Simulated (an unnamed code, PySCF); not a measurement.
# C3H10GeO2 at 3 levels of theory: results, times and hardware

C3H10GeO2 (SMILES CCOC[O][GeH3]) has 16 atoms, and is taken here as neutral and with spin multiplicity 1.

Neighbour distances include: Ge–O 1.74 Å, C–O 1.38 to 1.42 Å, C–C 1.52 Å, Ge–H 1.49 to 1.51 Å. Single points, run with the unnamed code. Each run used 4 threads of an Arm Neoverse V2.

| Method | Basis | Energy (hartree) | Wall time | Notes |
| --- | --- | --- | --- | --- |
| r²SCAN-D4 | def2-SVP (152 functions) | −2347.15317 | 2.1 s | no search from other starts |
| HF | STO-3G (53 functions) | −2317.50668 | 0.22 s |  |

No cost ratio is given, since the runs differ in settings.

Another geometry was used too. Neighbour distances include: Ge–O 1.78 Å, C–O 1.37 to 1.41 Å, C–C 1.53 Å, Ge–H 1.49 to 1.50 Å. TDDFT calculation with polarisability, run with PySCF 2.14.0 (with in-house routines). Settings: def2-SVPD (224 functions); density fitting; PBE0 (6 singlets and 2 triplets). Result: lowest singlet excitation 6.54 eV, HOMO–LUMO gap 7.75 eV.

The r²SCAN-D4/def2-SVP run was launched with `dft run input.yaml --threads 4 --pin off --max-ram 7830MiB --events-out events.jsonl --progress --plain --runs-dir runs`.

Each time is the wall time of a single run on a shared host, where other jobs can slow it. The times of the unnamed code are those of a development build of December 2026. Unless noted, its times include a search for a lower state from other starts. The results hold for the settings shown, and need not be converged.
